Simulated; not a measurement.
# What PBE and HSE06 cost for La15GaO24

The system is a supercell of composition La15GaO24 with a charge of −1 per cell. A run at the HSE06 level (40 atoms, 1×1×1 shifted k mesh) finished in 5.0 min, on 8 threads of an Arm Neoverse V2, building on an earlier run. Every run below took under ten minutes.

Cell: 40 atoms, edges of 7.881, 7.881 and 12.376 Å, angles of 90°, 90° and 120°, 16.64 Å³ per atom. Single points with forces, computed with an electronic-structure code. Settings: a 1×1×1 shifted k mesh; spin-polarised; total moment held. Hardware for each run: 8 threads of an Arm Neoverse V2.

| Method | Basis | Gap (eV) | Largest force (eV/Å) | Net moment (μB) | Wall time | Notes |
| --- | --- | --- | --- | --- | --- | --- |
| LDA | PAW (an earlier set), 420 eV | 0.46 | 0.431 | 1.00 | 19 s |  |
| PBE | PAW (an earlier set), 550 eV | 0.70 | 0.025 | 1.00 | 20 s |  |
| r²SCAN | PAW (an earlier set), 500 eV | 1.22 | 0.305 | 1.00 | 34 s |  |
| HSE06 | PAW (an earlier set), 420 eV | 1.81 | 0.304 | 1.00 | 5.0 min | started from an earlier run; also populations, field gradients and analysis of states |

No ratio to PBE is drawn for r²SCAN or HSE06, since the runs differ in settings. The gap is 1.35 eV wider with HSE06 than with LDA.

The HSE06 run was launched with `dft run input.yaml --threads 8 --pin off --max-ram 18841MiB --backend cpu --events-out ev --progress --plain --runs-dir out`.

Each time is the wall time of a single run on a host shared with other jobs, which makes it rough. The times of the program are those of a development build of December 2026. With spin, its times can include a search for a lower state. Gaps lie between the cell's highest filled and lowest empty level on the k mesh. The 1×1×1 mesh is coarse, and a denser one would cost more. Results belong to these settings; their convergence is not shown here.
